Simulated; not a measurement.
# The cost of calculations on CH4S2Si

CH4S2Si (SMILES C1[SiH2]SS1) has 8 atoms, and is taken here as neutral and with spin multiplicity 1. A geometry optimisation at the PBE0-D4/def2-TZVP level (166 basis functions) took 36 s, on 2 threads of an Arm Neoverse V1. Every run below took under a minute.

Neighbour distances include: S–S 2.10 Å, Si–S 2.16 Å, C–S 1.84 Å, Si–C 1.91 Å. Single points, run with an electronic-structure code. Hardware for each run: 1 thread of an AMD EPYC (Zen 3).
- r²SCAN-D4 (def2-SVP, 88 functions; no search from other starts): 6.6 s; energy −1125.91449 hartree
- HF (STO-3G, 36 functions): 0.97 s; energy −1111.71176 hartree

No ratio is drawn from the two times, since the runs differ in settings.

Neighbour distances at the start include: S–S 2.19 Å, Si–S 2.18 Å, C–S 1.86 Å, Si–C 1.90 Å. Geometry optimisation, computed with an electronic-structure code. Settings: def2-TZVP (166 functions). PBE0-D4 took 36 s on 2 threads of an Arm Neoverse V1. Result: energy −1126.01296 hartree, dipole 2.27 D.

The PBE0-D4/def2-TZVP run was launched with `dft run in.yaml --threads 2 --pin off --events-out ev --progress --plain --max-ram 4352MiB`.

Times are wall-clock times, each measured once on a host shared with other jobs, which makes it rough. The program was a development build of December 2026, and later builds may differ in speed. Unless noted, its times include a search for a lower state from other starts. The results hold for the settings shown, and need not be converged.
